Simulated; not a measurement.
# What HF and r²SCAN cost for BNHOF

BNHOF (SMILES [N]=[O+]BF) has 5 atoms, and is taken here with a charge of +1 and with spin multiplicity 2. A run at the r²SCAN-D4/def2-SVP level (61 basis functions) finished in 2.1 s, on 1 thread of an Arm Neoverse V1. Every run below took under ten seconds.

Neighbour distances: N–O 1.14 Å, B–F 1.28 Å, B–O 1.35 Å, B–H 1.18 Å. Single points, run with an electronic-structure code. Settings: unrestricted. Each one ran with 1 thread of an Arm Neoverse V1.

| Method | Basis | Energy (hartree) | Wall time | Notes |
| --- | --- | --- | --- | --- |
| r²SCAN-D4 | def2-SVP (61 functions) | −254.53222 | 2.1 s | no search from other starts |
| HF | STO-3G (21 functions) | −250.30446 | 0.37 s |  |

No cost ratio is given, since the runs differ in settings.

The r²SCAN-D4/def2-SVP run was launched with `dft run input.yaml --threads 1 --pin off --max-ram 2610MiB --events-out events.jsonl --progress --plain --runs-dir runs`.

Times are wall-clock times, each measured once on a host shared with other jobs, which makes it rough. The times of the program are those of a development build of December 2026. Unless noted, its times include a search for a lower state from other starts. The results hold for the settings shown, and need not be converged.
